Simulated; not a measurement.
# The cost of calculations on C2H4KO

C2H4KO (SMILES CC=O.[K+]) has 8 atoms, and is taken here with a charge of +1 and with spin multiplicity 1. A run at the CCSD(T)/def2-TZVPPD level (218 basis functions) finished in 20 s, on 4 threads of an AMD EPYC 9R45 (Zen 5). Every run below took under a minute.

Neighbour distances: C–O 1.21 Å, C–C 1.48 Å, C–H 1.09 to 1.11 Å. No bond of normal length joins K and C2H4O, which come within 5.06 Å. Single points, run with an electronic-structure code. Settings: def2-TZVPPD (218 functions). Hardware for each run: 4 threads of an AMD EPYC 9R45 (Zen 5).

| Method | Energy (hartree) | Correlation energy (hartree) | HOMO–LUMO gap (eV) | Wall time | Notes |
| --- | --- | --- | --- | --- | --- |
| PBE-D4 | −753.24991 | – | – | 0.70 s |  |
| r²SCAN-D4 | −753.53256 | – | – | 1.1 s |  |
| B3LYP-D4 | −753.67732 | – | – | 0.95 s |  |
| PBE0-D4 | −753.30693 | – | 4.77 | 0.90 s |  |
| ωB97M-V | −753.56437 | – | – | 2.6 s |  |
| CCSD(T) | −752.77461 | −0.77560 | – | 20 s | 8 frozen orbitals |

On like hardware and at like settings, ωB97M-V took about 2.4 times as long as r²SCAN-D4, and CCSD(T) about 18 times. No ratio to r²SCAN-D4 is drawn for B3LYP-D4 or PBE0-D4, because of a very short run.

The CCSD(T) run was launched with `dft run in.yaml --threads 4 --pin off --events-out ev --progress --plain --max-ram 9574MiB`.

Times are wall-clock times, each measured once on a shared host, where other jobs can slow it. The program was a development build of December 2026, and later builds may differ in speed. Unless noted, its times include a search for a lower state from other starts. The results hold for the settings shown, and need not be converged.
